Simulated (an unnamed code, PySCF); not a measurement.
# The cost of calculations on C7H7Br

C7H7Br (SMILES Cc1ccc(Br)cc1) has 15 atoms, and is taken here as neutral and with spin multiplicity 1. A run at the CCSD(T)/def2-SVP level (165 basis functions) took 2.4 min in the unnamed code, on 2 threads of an Arm Neoverse V2.

Neighbour distances: C–Br 1.91 Å, C–C 1.40 to 1.51 Å, C–H 1.09 to 1.10 Å. Single points, computed with the unnamed code. Hardware for each run: 2 threads of an Arm Neoverse V2.

| Method | Basis | Energy (hartree) | Correlation energy (hartree) | Wall time | Notes |
| --- | --- | --- | --- | --- | --- |
| MP2 | def2-TZVPP (363 functions) | −2843.06328 | −1.39806 | 30 s | 16 frozen orbitals |
| CCSD(T) | def2-SVP (165 functions) | −2842.30751 | −1.24876 | 2.4 min | 16 frozen orbitals |

No cost ratio is given, since the runs differ in settings.

Another geometry was used too. Neighbour distances: C–Br 1.89 Å, C–C 1.39 to 1.50 Å, C–H 1.09 to 1.10 Å. TDDFT calculation with polarisability, run with PySCF 2.14.0 (with in-house routines). Settings: def2-SVPD (237 functions); density fitting; continuum solvent, acetone; PBE0 (6 singlets). Result: lowest singlet excitation 5.13 eV, HOMO–LUMO gap 6.32 eV.

Another geometry was used too. Neighbour distances: C–Br 1.91 Å, C–C 1.38 to 1.50 Å, C–H 1.08 to 1.09 Å. Single point, run with the unnamed code. Settings: def2-SVP (165 functions); no search from other starts. r²SCAN-D4 took 4.8 s on 2 threads of an Arm Neoverse V2. Result: energy −2844.44367 hartree, HOMO–LUMO gap 4.81 eV.

The CCSD(T)/def2-SVP run was launched with `dft run input.yaml --threads 2 --pin off --max-ram 5220MiB --events-out events.jsonl --progress --plain --runs-dir runs`.

Times are wall-clock times, each measured once on a shared host, where other jobs can slow it. The times of the unnamed code are those of a development build of December 2026. Unless noted, its times include a search for a lower state from other starts. Results belong to these settings; their convergence is not shown here.
